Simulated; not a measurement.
C6H15B: results and run times by method

C6H15B has 22 atoms, and is taken here with a charge of +1 and with spin multiplicity 2. A run at the CCSD(T)/def2-TZVPP level (427 basis functions) finished in 6.9 min, on one NVIDIA H100 GPU and 2 threads of an AMD EPYC 7R13 (Zen 3).

Neighbour distances: C–C 1.52 to 1.54 Å, B–C 1.57 Å, C–H 1.09 to 1.10 Å. Single points, computed with an electronic-structure code. Settings: def2-TZVPP (427 functions); unrestricted. Each run used one NVIDIA H100 GPU and 2 threads of an AMD EPYC 7R13 (Zen 3).

Method     Energy (hartree)  Correlation energy (hartree)  Wall time  Notes
PBE-D4     −261.90472        –                             33 s
r²SCAN-D4  −262.11182        –                             26 s
B3LYP-D4   −262.31405        –                             23 s
PBE0-D4    −261.94689        –                             23 s
ωB97M-V    −262.09539        –                             26 s
B2PLYP     −261.99811        –                             21 s       7 frozen orbitals
MP2        −261.51657        −1.13528                      14 s       7 frozen orbitals
CCSD(T)    −261.65199        −1.27070                      6.9 min    7 frozen orbitals

No ratio to PBE-D4 is drawn for the higher levels, because of different settings or searches for a lower state. MP2 gives 89 % of the correlation energy of CCSD(T).

Another geometry was used too. Neighbour distances: C–C 1.45 to 1.67 Å, B–C 1.36 to 1.70 Å, C–H 0.98 to 1.28 Å. The geometry need not be a minimum. Single point, run with an electronic-structure code. Settings: x2c-TZVPPall (427 functions); restricted open-shell; density fitting. RPA@HF (7 frozen orbitals) took 11 s on one NVIDIA H100 GPU and 2 threads of an AMD EPYC 7R13 (Zen 3). Result: energy −261.78932 hartree, correlation energy −1.43107 hartree.

The CCSD(T)/def2-TZVPP run was launched with:
    dft run in.yaml --threads 2 --pin off --events-out ev --progress --plain --max-ram 32768MiB --backend cuda --devices 0, --max-vram 18GiB

Times are wall-clock times, each measured once on a shared host, where other jobs can slow it. Other jobs may have used the GPU too. The times of the program are those of a development build of December 2026. Unless noted, its times include a search for a lower state from other starts. Results belong to these settings; their convergence is not shown here.
